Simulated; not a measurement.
Timings for C6H7N: PBE, CCSD(T) and more

C6H7N has 14 atoms, and is taken here with a charge of +1 and with spin multiplicity 2. A run at the CCSD(T)/def2-TZVPP level (315 basis functions) took 49 s, on one NVIDIA H100 GPU and 2 threads of an AMD EPYC 7R13 (Zen 3).

Neighbour distances: C–N 1.33 Å, C–C 1.39 to 1.50 Å, C–H 1.08 to 1.09 Å. Single points, run with an electronic-structure code. Settings: unrestricted. Each one ran with one NVIDIA H100 GPU and 2 threads of an AMD EPYC 7R13 (Zen 3).

Method     Basis                       Energy (hartree)  Correlation energy (hartree)  Wall time  Notes
PBE-D4     def2-TZVPP (315 functions)  −287.01258        –                             19 s
r²SCAN-D4  def2-TZVPP (315 functions)  −287.20593        –                             17 s
B3LYP-D4   def2-TZVPP (315 functions)  −287.39016        –                             16 s
PBE0-D4    def2-TZVPP (315 functions)  −287.03027        –                             12 s
ωB97M-V    def2-TZVPP (315 functions)  −287.23913        –                             29 s
B2PLYP     def2-TZVPP (315 functions)  −287.10496        –                             16 s       7 frozen orbitals
MP2        def2-QZVPP (609 functions)  −286.70664        −1.15323                      21 s       7 frozen orbitals
CCSD(T)    def2-TZVPP (315 functions)  −286.72800        −1.18690                      49 s       7 frozen orbitals

No ratio to PBE-D4/def2-TZVPP is drawn for the higher levels, because of different settings or searches for a lower state. A busy host probably lengthened the runs of PBE-D4/def2-TZVPP, r²SCAN-D4/def2-TZVPP and PBE0-D4/def2-TZVPP.

The CCSD(T)/def2-TZVPP run was launched with:
    dft run in.yaml --threads 2 --pin off --events-out ev --progress --plain --max-ram 32768MiB --backend cuda --devices 0, --max-vram 18GiB

Each time is the wall time of a single run on a shared host, where other jobs can slow it. Other jobs may have used the GPU too. The program was a development build of December 2026, and later builds may differ in speed. Unless noted, its times include a search for a lower state from other starts. The results hold for the settings shown, and need not be converged.
